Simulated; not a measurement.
# The cost of calculations on GeSiNH6Cl

GeSiNH6Cl (SMILES [NH2][GeH2][SiH2]Cl) has 10 atoms, and is taken here as neutral and with spin multiplicity 1. A run at the CCSD(T)/def2-TZVPP level (247 basis functions) took 3.1 min, on 4 threads of an Arm Neoverse V1. Every run below took under five minutes.

Neighbour distances include: Ge–Si 2.38 Å, Ge–N 1.84 Å, Si–Cl 2.06 Å, Ge–H 1.54 to 1.55 Å. Single points, run with an electronic-structure code. Each one ran with 4 threads of an Arm Neoverse V1.

| Method | Basis | Energy (hartree) | Correlation energy (hartree) | HOMO–LUMO gap (eV) | Dipole (D) | Wall time | Notes |
| --- | --- | --- | --- | --- | --- | --- | --- |
| PBE-D4 | def2-TZVPP (247 functions) | −2884.44078 | – | 4.79 | 2.14 | 2.7 s | also forces |
| r²SCAN-D4 | def2-TZVPP (247 functions) | −2885.06732 | – | 5.40 | 2.21 | 6.0 s | also forces |
| B3LYP-D4 | def2-TZVPP (247 functions) | −2885.26402 | – | 6.62 | 2.24 | 6.0 s | also forces |
| PBE0-D4 | def2-TZVPP (247 functions) | −2884.56857 | – | 7.03 | – | 3.8 s |  |
| ωB97X-V | def2-TZVPP (247 functions) | −2884.84283 | – | 11.48 | – | 10 s |  |
| B2PLYP | def2-TZVPP (247 functions) | −2884.49555 | – | – | – | 6.5 s | 20 frozen orbitals |
| MP2 | def2-QZVPP (466 functions) | −2883.01812 | −1.09865 | – | – | 24 s | 20 frozen orbitals |
| CCSD(T) | def2-TZVPP (247 functions) | −2882.72294 | −0.87023 | – | – | 3.1 min | 20 frozen orbitals |

With matching settings and hardware, r²SCAN-D4/def2-TZVPP took about 2.2 times as long as PBE-D4/def2-TZVPP, and B3LYP-D4/def2-TZVPP about 2.2 times. No ratio to PBE-D4/def2-TZVPP is drawn for the other higher levels, since the runs differ in settings.

The CCSD(T)/def2-TZVPP run was launched with `dft run in.yaml --threads 4 --pin off --events-out ev --progress --plain --max-ram 10444MiB`.

Times are wall-clock times, each measured once on a shared host, where other jobs can slow it. The times of the program are those of a development build of December 2026. Unless noted, its times include a search for a lower state from other starts. The results hold for the settings shown, and need not be converged.
